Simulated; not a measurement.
# What PBE and PBE0 cost for As4O7

As4O7 has 11 atoms, and is taken here with a charge of −1 and with spin multiplicity 2. A run at the PBE0-D4/def2-SVPD level (313 basis functions) needed 50 s, on 4 threads of an Arm Neoverse V1, building on an earlier run. Every run below took under a minute.

Neighbour distances: As–O 1.66 to 2.23 Å. Single points, run with an electronic-structure code. Settings: unrestricted; no search from other starts. Each one ran with 4 threads of an Arm Neoverse V1.

| Method | Basis | Energy (hartree) | Wall time | Notes |
| --- | --- | --- | --- | --- |
| PBE-D4 | def2-SVPD (313 functions) | −9467.02722 | 21 s | started from an earlier run |
| r²SCAN-D4 | def2-SVP (226 functions) | −9468.51167 | 26 s | started from an earlier run |
| HF | 6-31G (171 functions) | −9459.39116 | 14 s |  |
| B3LYP-D4 | 6-31G (171 functions) | −9468.87415 | 16 s |  |
| PBE0-D4 | def2-SVPD (313 functions) | −9467.21330 | 50 s | started from an earlier run |

With matching settings and hardware, B3LYP-D4/6-31G took about 1.2 times as long as HF/6-31G. No ratio to HF/6-31G is drawn for PBE0-D4/def2-SVPD, since the runs differ in settings.

The PBE0-D4/def2-SVPD run was launched with `dft run in.yaml --threads 4 --pin off --events-out ev --progress --plain --max-ram 6963MiB`.

Times are wall-clock times, each measured once on a shared host, where other jobs can slow it. The program was a development build of December 2026, and later builds may differ in speed. The results hold for the settings shown, and need not be converged.
